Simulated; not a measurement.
# What r²SCAN and PBE0 cost for C2H6OSn

C2H6OSn has 10 atoms, and is taken here as neutral and with spin multiplicity 1. A geometry optimisation at the PBE0-D4/def2-TZVP level (179 basis functions) needed 29 s, on 4 threads of an Arm Neoverse V1. Every run below took under a minute.

Neighbour distances include: Sn–O 2.03 Å, C–C 1.33 Å, Sn–H 1.90 Å, O–H 0.95 Å. No bond of normal length joins C2H4 and SnH2O, which come within 2.95 Å. Single points, computed with an electronic-structure code. Each run used 2 threads of an Arm Neoverse V1.

| Method | Basis | Energy (hartree) | Wall time | Notes |
| --- | --- | --- | --- | --- |
| r²SCAN-D4 | def2-SVP (98 functions) | −369.17825 | 1.8 s | no search from other starts; core potential |
| HF | STO-3G (48 functions) | −6115.30493 | 0.40 s |  |

No ratio is drawn from the two times, since the runs differ in settings.

Neighbour distances at the start include: Sn–O 2.05 Å, C–C 1.36 Å, Sn–H 1.81 Å, O–H 0.98 Å. No bond of normal length joins SnH2O and C2H4, which come within 2.62 Å. Geometry optimisation, computed with an electronic-structure code. Settings: def2-TZVP (179 functions); core potential. PBE0-D4 took 29 s on 4 threads of an Arm Neoverse V1. Result: energy −369.22004 hartree, dipole 2.43 D.

The PBE0-D4/def2-TZVP run was launched with `dft run in.yaml --threads 4 --pin off --events-out ev --progress --plain --max-ram 10444MiB`.

Each time is the wall time of a single run on a shared host, where other jobs can slow it. The program was a development build of December 2026, and later builds may differ in speed. Unless noted, its times include a search for a lower state from other starts. The results hold for the settings shown, and need not be converged.
